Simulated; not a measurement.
# Timings for CH6Ge2S: r²SCAN, CCSD(T) and more

CH6Ge2S has 10 atoms, and is taken here as neutral and with spin multiplicity 1. A run at the CCSD(T)/def2-SVP level (126 basis functions) needed 72 s, on 2 threads of an AMD EPYC (Zen 3). Every run below took under five minutes.

Neighbour distances include: Ge–Ge 2.91 Å, Ge–S 2.27 Å, Ge–C 1.98 Å, Ge–H 1.54 Å. Single points, run with an electronic-structure code. Hardware for each run: 2 threads of an AMD EPYC (Zen 3).

| Method | Basis | Energy (hartree) | Correlation energy (hartree) | HOMO–LUMO gap (eV) | Dipole (D) | Wall time | Notes |
| --- | --- | --- | --- | --- | --- | --- | --- |
| PBE0 | def2-TZVPD (245 functions) | −4593.27006 | – | 6.19 | 2.45 | 52 s | also forces |
| MP2 | def2-TZVPP (253 functions) | −4590.55396 | −0.85943 | – | – | 35 s | 24 frozen orbitals |
| CCSD(T) | def2-SVP (126 functions) | −4589.76597 | −0.78422 | – | – | 72 s | 24 frozen orbitals |

No ratio to PBE0/def2-TZVPD is drawn for MP2/def2-TZVPP or CCSD(T)/def2-SVP, since the runs differ in settings.

Another geometry was used too. Neighbour distances include: Ge–Ge 2.91 Å, Ge–S 2.23 Å, Ge–C 2.00 Å, Ge–H 1.52 Å. Single point, computed with an electronic-structure code. Settings: def2-SVP (126 functions); no search from other starts. r²SCAN-D4 took 6.6 s on 2 threads of an AMD EPYC (Zen 3). Result: energy −4593.21382 hartree.

The CCSD(T)/def2-SVP run was launched with `dft run input.yaml --threads 2 --pin off --max-ram 4350MiB --events-out events.jsonl --progress --plain --runs-dir runs`.

Times are wall-clock times, each measured once on a shared host, where other jobs can slow it. The program was a development build of December 2026, and later builds may differ in speed. Unless noted, its times include a search for a lower state from other starts. The results hold for the settings shown, and need not be converged.
